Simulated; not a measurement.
The cost of calculations on GaPH6O3

GaPH6O3 (SMILES [OH][GaH2-][PH+](O)O) has 11 atoms, and is taken here as neutral and with spin multiplicity 1. A run at the r²SCAN-D4/def2-SVP level (122 basis functions) needed 2.5 s, on 2 threads of an Arm Neoverse V2. Every run below took under ten seconds.

Neighbour distances include: Ga–P 2.50 Å, Ga–O 1.75 Å, P–O 1.59 to 1.60 Å, Ga–H 1.54 to 1.57 Å. Single points, run with an electronic-structure code. Each one ran with 2 threads of an Arm Neoverse V2.

Method     Basis                     Energy (hartree)  HOMO–LUMO gap (eV)  Wall time  Notes
r²SCAN-D4  def2-SVP (122 functions)  −2494.85680       5.15                2.5 s      no search from other starts
HF         STO-3G (48 functions)     −2462.77600       –                   0.28 s

No cost ratio is given, since the runs differ in settings.

The r²SCAN-D4/def2-SVP run was launched with:
    dft run input.yaml --threads 2 --pin off --max-ram 5220MiB --events-out events.jsonl --progress --plain --runs-dir runs

Times are wall-clock times, each measured once on a host shared with other jobs, which makes it rough. The times of the program are those of a development build of December 2026. Unless noted, its times include a search for a lower state from other starts. The results hold for the settings shown, and need not be converged.
